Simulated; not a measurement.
# What HF and r²SCAN cost for CH4FGeO

CH4FGeO has 8 atoms, and is taken here with a charge of +1 and with spin multiplicity 1. A run at the r²SCAN-D4/def2-SVP level (94 basis functions) took 1.7 s, on 2 threads of an Arm Neoverse V1.

Neighbour distances: Ge–O 1.61 Å, C–O 1.43 Å, F–H 0.94 Å, C–H 1.09 Å. No bond of normal length joins CH3GeO and HF, which come within 2.46 Å. Single points, computed with an electronic-structure code. Each run used 2 threads of an Arm Neoverse V1.
- r²SCAN-D4 (def2-SVP, 94 functions; no search from other starts): 1.7 s; energy −2291.76508 hartree
- HF (STO-3G, 37 functions): 0.16 s; energy −2263.17030 hartree

No cost ratio is given, since the runs differ in settings.

The r²SCAN-D4/def2-SVP run was launched with `dft run input.yaml --threads 2 --pin off --max-ram 4350MiB --events-out events.jsonl --progress --plain --runs-dir runs`.

Each time is the wall time of a single run on a shared host, where other jobs can slow it. The times of the program are those of a development build of December 2026. Unless noted, its times include a search for a lower state from other starts. Results belong to these settings; their convergence is not shown here.
